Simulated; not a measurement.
Timings for LiAgF4: PBE, r²SCAN and more

The system is a crystal of composition LiAgF4. A relaxation of cell and atoms at the r²SCAN level (12 atoms, 6×6×6 k mesh) took 9.7 min, on 1 thread of an Arm Neoverse V2. Every run below took under ten minutes.

Starting cell: 12 atoms, space group C2/c, edges of 6.138, 6.138 and 4.856 Å, angles of 109.7°, 109.7° and 56.6°, 11.75 Å³ per atom. Relaxations of cell and atoms, run with an electronic-structure code. Settings: no spin polarisation.

Method  Basis        k mesh  Relaxed volume (Å³/atom)  Gap (eV)  Wall time  Hardware                    Notes
PBE     PAW, 420 eV  4×4×4   13.16                     1.50      1.7 min    1 thread, Arm Neoverse V2
PBEsol  PAW, 420 eV  4×4×6   12.23                     1.50      51 s       4 threads, Arm Neoverse V1  also fields on a grid
r²SCAN  PAW, 500 eV  6×6×6   11.96                     1.79      9.7 min    1 thread, Arm Neoverse V2

No ratio to PBE is drawn for r²SCAN, since the runs differ in settings.

The r²SCAN run was launched with:
    dft run input.yaml --threads 1 --pin off --max-ram 3072MiB --backend cpu --events-out ev --progress --plain --runs-dir out

Times are wall-clock times, each measured once on a host shared with other jobs, which makes it rough. The program was a development build of December 2026, and later builds may differ in speed. Gaps are read on the k mesh, which can miss the band edges. Results belong to these settings; their convergence is not shown here.
